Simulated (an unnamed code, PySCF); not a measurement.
# Timings for CH3BCl2S: CCSD(T) and more

CH3BCl2S (SMILES CSB(Cl)Cl) has 8 atoms, and is taken here as neutral and with spin multiplicity 1. A run at the CCSD(T)/def2-TZVPP level (230 basis functions) finished in 84 s in the unnamed code, on 4 threads of an Arm Neoverse V2.

Neighbour distances: C–S 1.81 Å, B–Cl 1.75 Å, B–S 1.78 Å, C–H 1.09 Å. Single points, computed with the unnamed code. Each one ran with 4 threads of an Arm Neoverse V2.

| Method | Basis | Energy (hartree) | Correlation energy (hartree) | HOMO–LUMO gap (eV) | Dipole (D) | Wall time | Notes |
| --- | --- | --- | --- | --- | --- | --- | --- |
| BLYP-D4 | def2-TZVPP (230 functions) | −1383.50503 | – | 4.58 | – | 1.7 s |  |
| revPBE-D4 | def2-TZVPP (230 functions) | −1383.29706 | – | 4.61 | – | 1.8 s |  |
| B97M-V | def2-TZVPP (230 functions) | −1383.20953 | – | 5.28 | – | 8.5 s |  |
| r²SCAN-D4 | def2-TZVPP (230 functions) | −1383.40857 | – | 5.08 | 2.27 | 4.4 s | also forces |
| HSE06-D4 | def2-TZVPP (230 functions) | −1382.98961 | – | 5.85 | – | 3.1 s |  |
| PBE0-D4 | def2-TZVPP (230 functions) | −1383.01691 | – | 6.63 | – | 2.9 s |  |
| r²SCAN0-D4 | def2-TZVPP (230 functions) | −1383.39319 | – | 6.95 | – | 4.6 s |  |
| B2PLYP | def2-TZVPP (230 functions) | −1383.08298 | – | – | – | 4.2 s | 17 frozen orbitals |
| MP2 | def2-QZVPP (414 functions) | −1381.94103 | −0.89973 | – | – | 14 s | 17 frozen orbitals |
| RPA@PBE | def2-TZVPP (230 functions) | −1382.31570 | −1.37173 | – | – | 3.9 s | 17 frozen orbitals |
| CCSD(T) | def2-TZVPP (230 functions) | −1381.92693 | −0.92468 | – | – | 84 s | 17 frozen orbitals |

On like hardware and at like settings, B2PLYP/def2-TZVPP took about 2.4 times as long as BLYP-D4/def2-TZVPP, RPA@PBE/def2-TZVPP about 2.3 times and CCSD(T)/def2-TZVPP about 49 times. No ratio to BLYP-D4/def2-TZVPP is drawn for r²SCAN-D4/def2-TZVPP or MP2/def2-QZVPP, since the runs differ in settings.

Neighbour distances: C–S 1.81 Å, B–Cl 1.75 Å, B–S 1.78 Å, C–H 1.09 Å. Single points with forces, run with PySCF 2.14.0. Settings: def2-SVP (97 functions). Hardware for each run: 1 thread of an Intel Xeon at 2.5 GHz (Skylake/Cascade Lake).

| Method | Energy (hartree) | HOMO–LUMO gap (eV) | Dipole (D) |
| --- | --- | --- | --- |
| PBE | −1382.36347 | 4.78 | 2.01 |
| HF | −1380.48179 | 13.34 | 2.17 |
| B3LYP | −1383.05286 | 6.45 | 2.00 |

At the same numerical settings on the same kind of machine, B3LYP took about as long as PBE.

The CCSD(T)/def2-TZVPP run was launched with `dft run in.yaml --threads 4 --pin off --events-out ev --progress --plain --max-ram 10444MiB`.

Times are wall-clock times, each measured once on a shared host, where other jobs can slow it. The unnamed code was a development build of December 2026, and later builds may differ in speed. Unless noted, its times include a search for a lower state from other starts. Results belong to these settings; their convergence is not shown here.
